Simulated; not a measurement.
# Timings for CH9NSn: BLYP and B3LYP

CH9NSn has 12 atoms, and is taken here as neutral and with spin multiplicity 1. A geometry optimisation at the B3LYP-D4/def2-SVP level (99 basis functions) needed 60 s, on 2 threads of an Arm Neoverse V1. Every run below took under five minutes.

Neighbour distances at the start include: Sn–N 2.09 Å, C–N 1.46 Å, Sn–H 1.71 to 1.73 Å, N–H 1.02 Å. No bond of normal length joins CH7NSn and H2, which come within 2.32 Å. Geometry optimisation, computed with an electronic-structure code. Settings: def2-SVP (99 functions); core potential. B3LYP-D4 took 60 s on 2 threads of an Arm Neoverse V1. Result: energy −312.51415 hartree, dipole 1.17 D.

Neighbour distances at the start include: Sn–N 2.10 Å, C–N 1.47 Å, Sn–H 1.73 to 1.74 Å, N–H 1.03 Å. No bond of normal length joins CH7NSn and H2, which come within 2.24 Å. Geometry optimisation, computed with an electronic-structure code. Settings: def2-SVP (99 functions); core potential. BLYP-D4 took 63 s on 2 threads of an Intel Xeon Platinum 8259CL (Cascade Lake). Result: energy −312.31329 hartree, dipole 1.28 D.

The B3LYP-D4 run was launched with `dft run input.yaml --threads 2 --pin off --max-ram 3072MiB --backend cpu --events-out ev --progress --plain --runs-dir out`.

Times are wall-clock times, each measured once on a host shared with other jobs, which makes it rough. The program was a development build of December 2026, and later builds may differ in speed. Unless noted, its times include a search for a lower state from other starts. Results belong to these settings; their convergence is not shown here.
